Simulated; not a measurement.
# The cost of calculations on GeH5O3F

GeH5O3F has 10 atoms, and is taken here as neutral and with spin multiplicity 1. A geometry optimisation at the r²SCANh-D4/def2-SVP level (113 basis functions) finished in 67 s, on 4 threads of an Arm Neoverse V2.

Neighbour distances at the start: Ge–F 1.74 Å, Ge–O 1.75 to 1.76 Å, Ge–H 1.54 Å, O–H 0.96 to 0.98 Å. No bond of normal length joins GeH3O2F and H2O, which come within 1.87 Å. Geometry optimisation, run with an electronic-structure code. Settings: def2-SVP (113 functions). r²SCANh-D4 took 67 s on 4 threads of an Arm Neoverse V2. Result: energy −2404.92143 hartree, dipole 1.76 D.

Neighbour distances at the start: Ge–F 1.71 Å, Ge–O 1.74 to 1.75 Å, Ge–H 1.50 Å, O–H 0.94 to 0.97 Å. No bond of normal length joins GeH3O2F and H2O, which come within 2.13 Å. Geometry optimisation, run with an electronic-structure code. Settings: def2-SVP (113 functions). HF took 16 s on 2 threads of an Arm Neoverse V2. Result: energy −2401.87725 hartree, dipole 1.29 D.

The r²SCANh-D4 run was launched with `dft run input.yaml --threads 4 --pin off --max-ram 5120MiB --backend cpu --events-out ev --progress --plain --runs-dir out`.

Each time is the wall time of a single run on a host shared with other jobs, which makes it rough. The times of the program are those of a development build of December 2026. Unless noted, its times include a search for a lower state from other starts. Results belong to these settings; their convergence is not shown here.
